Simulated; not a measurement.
# The cost of calculations on C2H5Si

C2H5Si (SMILES C=[Si-]C) has 8 atoms, and is taken here with a charge of −1 and with spin multiplicity 1. A run at the CCSD(T)/def2-TZVPPD level (207 basis functions) finished in 12 min, on 2 threads of an Intel Xeon at 2.5 GHz.

Neighbour distances: Si–C 1.75 to 2.05 Å, C–H 1.09 to 1.14 Å. The geometry need not be a minimum. Single points with forces, computed with an electronic-structure code. Settings: def2-TZVPPD (207 functions). Hardware for each run: 2 threads of an Intel Xeon at 2.5 GHz.
- PBE-D4: 5.5 s; energy −368.45680 hartree
- r²SCAN-D4: 8.5 s; energy −368.63140 hartree
- PBE0-D4: 8.1 s; energy −368.49000 hartree, HOMO–LUMO gap 4.45 eV
- ωB97M-V: 17 s; energy −368.64047 hartree
- CCSD(T) (7 frozen orbitals): 12 min; energy −368.08697 hartree, correlation energy −0.54581 hartree

At the same numerical settings on the same kind of machine, r²SCAN-D4 took about 1.5 times as long as PBE-D4, ωB97M-V about 3.1 times and CCSD(T) about 130 times.

The CCSD(T) run was launched with `dft run in.yaml --threads 2 --pin off --events-out ev --progress --plain --max-ram 3481MiB`.

Each time is the wall time of a single run on a shared host, where other jobs can slow it. The program was a development build of December 2026, and later builds may differ in speed. Unless noted, its times include a search for a lower state from other starts. The results hold for the settings shown, and need not be converged.
